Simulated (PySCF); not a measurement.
How long does PBE0 take for C5H8FN2?

C5H8FN2 (SMILES Cn1cc(F)[n+](C)c1) has 16 atoms, and is taken here with a charge of +1 and with spin multiplicity 1. A TDDFT calculation at the PBE0/def2-SVPD level (227 basis functions) took 45 s in PySCF, on 1 thread of an Arm Neoverse V1. Every run below took under five minutes.

Neighbour distances: C–F 1.31 Å, C–N 1.33 to 1.44 Å, C–C 1.36 Å, C–H 1.07 to 1.09 Å. TDDFT calculation with polarisability and fields on a grid, run with PySCF 2.14.0 (with in-house routines). Settings: def2-SVPD (227 functions); density fitting. PBE0 (6 singlets and 2 triplets) took 45 s on 1 thread of an Arm Neoverse V1. Result: lowest singlet excitation 6.14 eV, HOMO–LUMO gap 6.89 eV.

Neighbour distances: C–F 1.31 Å, C–N 1.33 to 1.44 Å, C–C 1.36 Å, C–H 1.07 to 1.09 Å. NMR calculation with field gradients, a triplet excitation and fields on a grid, computed with PySCF 2.14.0 (with in-house routines). Settings: pcSseg-1 (176 functions); density fitting. PBE took 75 s on 1 thread of an Intel Xeon Platinum 8488C (Sapphire Rapids). Result: mean C shielding 88.8 ppm, mean H shielding 26.77 ppm, HOMO–LUMO gap 4.84 eV.

Each time is the wall time of a single run on a shared host, where other jobs can slow it. Results belong to these settings; their convergence is not shown here.
